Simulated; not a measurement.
# BeGa47N48 at 3 levels of theory: results, times and hardware

The system is a supercell of composition BeGa47N48. A run at the HSE06 level (96 atoms, 1×1×1 shifted k mesh) needed 2.0 min, on one NVIDIA H100 GPU and 4 threads of an AMD EPYC 7R13 (Zen 3), building on an earlier run.

Cell: 96 atoms, edges of 11.150, 11.150 and 10.487 Å, angles of 90°, 90° and 120°, 11.76 Å³ per atom. Single points with forces, computed with an electronic-structure code. Settings: spin-polarised; total moment held. Each one ran with one NVIDIA H100 GPU and 4 threads of an AMD EPYC 7R13 (Zen 3).
- PBE (plane waves to 420 eV with PAW (an earlier set); 2×2×2 shifted mesh; started from an earlier run; also populations, field gradients and analysis of states): 47 s; no gap, largest force 0.155 eV/Å, net moment 1.00 μB
- r²SCAN (plane waves to 500 eV with PAW (an earlier set); 1×1×1 shifted mesh): 11 s; gap 0.10 eV, largest force 0.294 eV/Å, net moment 1.00 μB
- HSE06 (plane waves to 420 eV with PAW (an earlier set); 1×1×1 shifted mesh; started from an earlier run; also populations, field gradients and analysis of states): 2.0 min; gap 0.35 eV, largest force 0.322 eV/Å, net moment 1.00 μB

No ratio to PBE is drawn for r²SCAN or HSE06, since the runs differ in settings. At one k point in this cell, the results of HSE06 may be off.

Another structure of this composition, at the start: 96 atoms, edges of 9.548, 11.025 and 10.371 Å, angles of 90°, 11.37 Å³ per atom. Relaxation of the atoms, computed with an electronic-structure code. Further output: populations and analysis of states. Settings: plane waves to 420 eV with PAW; a 1×1×1 shifted k mesh; spin-polarised; symmetry off. HSE06 took 2.7 min on one NVIDIA GB300 GPU and 8 threads of an Arm Neoverse V2. Result: gap 0.36 eV, net moment 1.00 μB.

At one k point in this cell, the results of HSE06 may be off.

The HSE06 (relaxation) run was launched with `dft run in.yaml --threads 8 --pin off --max-ram 118750MiB --runs-dir r --events-out ev --progress --plain --backend cuda --devices 0,`.

Times are wall-clock times, each measured once on a shared host, where other jobs can slow it. Other jobs may have used the GPU too. The program was a development build of December 2026, and later builds may differ in speed. With spin, its times can include a search for a lower state. Gaps lie between the cell's highest filled and lowest empty level on the k mesh. Results belong to these settings; their convergence is not shown here.
